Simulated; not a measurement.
# Timings for C24H14S5: PBE, RPA@PBE and more

C24H14S5 (SMILES Sc1sc(-c2sc(-c3sc(S)c4ccccc34)c3ccccc23)c2ccccc12) has 43 atoms, and is taken here as neutral and with spin multiplicity 1. A run at the RPA@PBE/def2-SVP level (496 basis functions) finished in 16 s, on one NVIDIA H100 GPU and 2 threads of an AMD EPYC 7R13 (Zen 3), building on an earlier run. Every run below took under a minute.

Neighbour distances: C–S 1.73 to 1.76 Å, C–C 1.38 to 1.45 Å, S–H 1.37 Å, C–H 1.10 Å. Single points, run with an electronic-structure code. Settings: no search from other starts. Each one ran with one NVIDIA H100 GPU and 2 threads of an AMD EPYC 7R13 (Zen 3).

| Method | Basis | Energy (hartree) | Correlation energy (hartree) | HOMO–LUMO gap (eV) | Dipole (D) | Wall time | Notes |
| --- | --- | --- | --- | --- | --- | --- | --- |
| PBE-D4 | def2-TZVP (1013 functions) | −2912.41009 | – | 1.48 | – | 7.0 s | density fitting; started from an earlier run |
| revPBE-D4 | def2-TZVP (1013 functions) | −2913.95605 | – | 1.48 | – | 7.5 s | density fitting; started from an earlier run |
| r²SCAN-D4 | def2-TZVP (1013 functions) | −2913.70895 | – | 1.59 | 2.65 | 12 s | density fitting; started from an earlier run; also forces |
| HF | 6-31G* (454 functions) | −2904.46187 | – | – | 3.84 | 8.1 s | density fitting; also forces |
| B3LYP-D4 | def2-TZVP (1013 functions) | −2914.51925 | – | 2.44 | – | 8.5 s | density fitting; started from an earlier run |
| PBE0-D4 | def2-TZVP (1013 functions) | −2912.60931 | – | 2.71 | 2.58 | 14 s | density fitting; started from an earlier run; also forces |
| r²SCAN0-D4 | def2-TZVP (1013 functions) | −2913.56133 | – | 2.78 | – | 9.5 s | density fitting; started from an earlier run |
| MP2 | def2-SVP (496 functions) | −2907.06105 | −3.81261 | – | – | 18 s | 49 frozen orbitals; started from an earlier run |
| RPA@PBE | def2-SVP (496 functions) | −2908.85789 | −5.82418 | – | – | 16 s | 49 frozen orbitals; started from an earlier run |

No ratio to PBE-D4/def2-TZVP is drawn for the higher levels, because of different settings or a start from an earlier run.

The RPA@PBE/def2-SVP run was launched with `dft run in.yaml --threads 2 --pin off --events-out ev --progress --plain --max-ram 22528MiB --backend cuda --devices 0, --max-vram 18GiB`.

Times are wall-clock times, each measured once on a host shared with other jobs, which makes it rough. Other jobs may have used the GPU too. The times of the program are those of a development build of December 2026. The results hold for the settings shown, and need not be converged.
